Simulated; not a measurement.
# Timings for C5H8S: r²SCAN, CCSD(T) and more

C5H8S (SMILES C=C(C)C=CS) has 14 atoms, and is taken here as neutral and with spin multiplicity 1. A run at the CCSD(T)/def2-SVP level (128 basis functions) finished in 27 s, on 2 threads of an Arm Neoverse V2.

Neighbour distances: C–S 1.75 Å, C–C 1.35 to 1.50 Å, S–H 1.35 Å, C–H 1.09 to 1.10 Å. Single points, run with an electronic-structure code. Each one ran with 2 threads of an Arm Neoverse V2.

| Method | Basis | Energy (hartree) | Correlation energy (hartree) | Wall time | Notes |
| --- | --- | --- | --- | --- | --- |
| MP2 | def2-TZVPP (309 functions) | −592.57249 | −0.99957 | 14 s | 10 frozen orbitals |
| CCSD(T) | def2-SVP (128 functions) | −592.12962 | −0.90916 | 27 s | 10 frozen orbitals |

No cost ratio is given, since the runs differ in settings.

Another geometry was used too. Neighbour distances: C–S 1.75 Å, C–C 1.33 to 1.50 Å, S–H 1.33 Å, C–H 1.08 to 1.09 Å. Single point, computed with an electronic-structure code. Settings: def2-SVP (128 functions); no search from other starts. r²SCAN-D4 took 2.8 s on 2 threads of an Arm Neoverse V2. Result: energy −593.07766 hartree, HOMO–LUMO gap 3.75 eV.

The CCSD(T)/def2-SVP run was launched with `dft run input.yaml --threads 2 --pin off --max-ram 5220MiB --events-out events.jsonl --progress --plain --runs-dir runs`.

Each time is the wall time of a single run on a host shared with other jobs, which makes it rough. The times of the program are those of a development build of December 2026. Unless noted, its times include a search for a lower state from other starts. Results belong to these settings; their convergence is not shown here.
